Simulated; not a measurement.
# Si2OClF at 2 levels of theory: results, times and hardware

Si2OClF has 5 atoms, and is taken here with a charge of +1 and with spin multiplicity 2. A run at the r²SCAN-D4/def2-SVP level (82 basis functions) needed 2.4 s, on 1 thread of an Intel Xeon 6975P-C (Granite Rapids).

Neighbour distances: Si–Cl 1.95 Å, Si–Si 2.34 Å, Si–F 1.58 Å, Si–O 1.49 Å. Single points, computed with an electronic-structure code. Settings: unrestricted. Each run used 1 thread of an Intel Xeon 6975P-C (Granite Rapids).

| Method | Basis | Energy (hartree) | Wall time | Notes |
| --- | --- | --- | --- | --- |
| r²SCAN-D4 | def2-SVP (82 functions) | −1213.34464 | 2.4 s | no search from other starts |
| HF | STO-3G (37 functions) | −1197.42643 | 1.9 s |  |

No cost ratio is given, since the runs differ in settings. ⟨S²⟩ of the unrestricted determinant reaches 1.03, against 0.75 for a pure spin state.

The r²SCAN-D4/def2-SVP run was launched with `dft run input.yaml --threads 1 --pin off --max-ram 2610MiB --events-out events.jsonl --progress --plain --runs-dir runs`.

Each time is the wall time of a single run on a shared host, where other jobs can slow it. The program was a development build of December 2026, and later builds may differ in speed. Unless noted, its times include a search for a lower state from other starts. The results hold for the settings shown, and need not be converged.
